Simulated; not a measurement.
# Ti4As2Se: results and run times by method

The system is a crystal of composition Ti4As2Se. A run at the r²SCAN level (7 atoms, 12×12×4 k mesh) finished in 2.3 min, on 1 thread of an Intel Xeon at 2.5 GHz (Skylake/Cascade Lake). Every run below took under ten minutes.

Cell: 7 atoms, space group P-3m1, edges of 3.405, 3.405 and 12.392 Å, angles of 90°, 90° and 120°, 17.77 Å³ per atom. Single points with forces and stress, computed with an electronic-structure code. Settings: a 12×12×4 k mesh; no spin polarisation. Each one ran with 1 thread of an Intel Xeon at 2.5 GHz (Skylake/Cascade Lake).
- PBE (plane waves to 420 eV with PAW; also bands on a path, DOS, Bader charges, populations and fields on a grid): 5.3 min; no gap, pressure 0.0 GPa, largest force 0.007 eV/Å
- r²SCAN (plane waves to 500 eV with PAW): 2.3 min; no gap, pressure −1.0 GPa, largest force 0.185 eV/Å

No cost ratio is given, since the runs differ in settings.

The r²SCAN run was launched with `dft run input.yaml --threads 1 --pin off --max-ram 2560MiB --backend cpu --events-out ev --progress --plain --runs-dir out`.

Each time is the wall time of a single run on a shared host, where other jobs can slow it. The program was a development build of December 2026, and later builds may differ in speed. Results belong to these settings; their convergence is not shown here.
